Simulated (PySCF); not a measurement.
# How long does PBE0 take for C6H13AsS?

C6H13AsS (SMILES CSC1CC[AsH]CC1) has 21 atoms, and is taken here as neutral and with spin multiplicity 1. An NMR calculation at the PBE0/pcSseg-1 level (232 basis functions) finished in 2.2 min in PySCF, on 1 thread of an AMD EPYC. Every run below took under five minutes.

Neighbour distances include: C–As 1.98 Å, C–S 1.80 to 1.83 Å, C–C 1.52 to 1.53 Å, As–H 1.53 Å. NMR calculations, computed with PySCF 2.14.0 (with in-house routines). Settings: pcSseg-1 (232 functions); density fitting. Hardware for each run: 1 thread of an AMD EPYC.
- PBE0 (continuum solvent, water): 2.2 min; mean C shielding 155.4 ppm, mean H shielding 29.25 ppm, HOMO–LUMO gap 7.16 eV
- ωB97X-D: 2.8 min; mean C shielding 156.0 ppm, mean H shielding 29.57 ppm, HOMO–LUMO gap 10.54 eV

No cost ratio is given, since the runs differ in settings.

Times are wall-clock times, each measured once on a host shared with other jobs, which makes it rough. Results belong to these settings; their convergence is not shown here.
